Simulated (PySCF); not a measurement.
The cost of calculations on CCl3

CCl3 (SMILES Cl[C](Cl)Cl) has 4 atoms, and is taken here as neutral and with spin multiplicity 4, which need not be its ground state. A run at the CCSDT/STO-6G level (32 basis functions) took 6.9 s in PySCF, on 1 thread of an Arm Neoverse V1. Every run below took under a minute.

Neighbour distances: C–Cl 1.71 Å. Single points, computed with PySCF 2.14.0. Settings: STO-6G (32 functions); unrestricted. Each run used 1 thread of an Arm Neoverse V1.

Method   Energy (hartree)  Correlation energy (hartree)  Dipole (D)  Wall time  Notes
PBE      −1412.86572       –                             0.35        10 s
SVWN5    −1408.53033       –                             0.32        6.3 s
r²SCAN   −1413.48721       –                             0.42        16 s
B3LYP    −1413.47918       –                             0.42        11 s
M06-2X   −1413.36887       –                             0.49        20 s
PBE0     −1413.04239       –                             0.45        12 s
B2PLYP   −1412.90551       –                             –           14 s       16 frozen orbitals
MP2      −1411.39104       −0.07203                      –           1.8 s      16 frozen orbitals
CCSD(T)  −1411.43487       −0.11586                      –           2.0 s      16 frozen orbitals
CCSDT    −1411.43797       −0.11897                      –           6.9 s      16 frozen orbitals

At the same numerical settings on the same kind of machine, PBE0 took about 1.1 times as long as PBE, B2PLYP about 1.4 times and CCSDT about 0.68 times. A ratio under one can come from fewer iterations or a quieter host. No ratio to PBE is drawn for MP2 or CCSD(T), because of a very short run. CCSDT lies 3.10 millihartree below CCSD(T).

The CCSDT run was launched with:
    OMP_NUM_THREADS=1 python input.py

Each time is the wall time of a single run on a host shared with other jobs, which makes it rough. Results belong to these settings; their convergence is not shown here.
